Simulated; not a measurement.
# How long does PBE0 take for PdP2H6?

PdP2H6 has 9 atoms, and is taken here with a charge of −1 and with spin multiplicity 2. A run at the PBE0-D4/def2-TZVPD level (180 basis functions) finished in 11 s, on 4 threads of an Arm Neoverse V1, building on an earlier run. Every run below took under a minute.

Neighbour distances: Pd–P 2.26 Å, P–H 1.42 Å. Single points, run with an electronic-structure code. Settings: def2-TZVPD (180 functions); unrestricted; no search from other starts; core potential; started from an earlier run. Each run used 4 threads of an Arm Neoverse V1.

| Method | Energy (hartree) | Wall time |
| --- | --- | --- |
| PBE-D4 | −813.96801 | 8.5 s |
| r²SCAN-D4 | −814.25435 | 20 s |
| PBE0-D4 | −813.98804 | 11 s |

No ratio to PBE-D4 is drawn for r²SCAN-D4 or PBE0-D4, because of a start from an earlier run. The highest filled level lies above zero in at least one run, where the extra charge is then held only by the finite basis.

The PBE0-D4 run was launched with `dft run in.yaml --threads 4 --pin off --events-out ev --progress --plain --max-ram 3916MiB`.

Times are wall-clock times, each measured once on a host shared with other jobs, which makes it rough. The times of the program are those of a development build of December 2026. Results belong to these settings; their convergence is not shown here.
